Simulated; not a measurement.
# The cost of calculations on C7H8O

C7H8O (SMILES C#CC(=C)C=COC) has 16 atoms, and is taken here as neutral and with spin multiplicity 1. A run at the CCSD(T)/def2-SVP level (152 basis functions) finished in 72 s, on 2 threads of an Arm Neoverse V2.

Neighbour distances: C–O 1.35 to 1.42 Å, C–C 1.23 to 1.47 Å, C–H 1.08 to 1.11 Å. Single points, computed with an electronic-structure code. Each one ran with 2 threads of an Arm Neoverse V2.

| Method | Basis | Energy (hartree) | Correlation energy (hartree) | Wall time | Notes |
| --- | --- | --- | --- | --- | --- |
| MP2 | def2-TZVPP (360 functions) | −345.95360 | −1.35127 | 19 s | 8 frozen orbitals |
| CCSD(T) | def2-SVP (152 functions) | −345.42605 | −1.21201 | 72 s | 8 frozen orbitals |

No ratio is drawn from the two times, since the runs differ in settings.

Another geometry was used too. Neighbour distances: C–O 1.35 to 1.41 Å, C–C 1.20 to 1.45 Å, C–H 1.05 to 1.10 Å. Single point, run with an electronic-structure code. Settings: def2-SVP (152 functions); no search from other starts. r²SCAN-D4 took 2.5 s on 2 threads of an Arm Neoverse V2. Result: energy −346.18977 hartree, HOMO–LUMO gap 3.56 eV.

The CCSD(T)/def2-SVP run was launched with `dft run input.yaml --threads 2 --pin off --max-ram 5220MiB --events-out events.jsonl --progress --plain --runs-dir runs`.

Each time is the wall time of a single run on a shared host, where other jobs can slow it. The times of the program are those of a development build of December 2026. Unless noted, its times include a search for a lower state from other starts. Results belong to these settings; their convergence is not shown here.
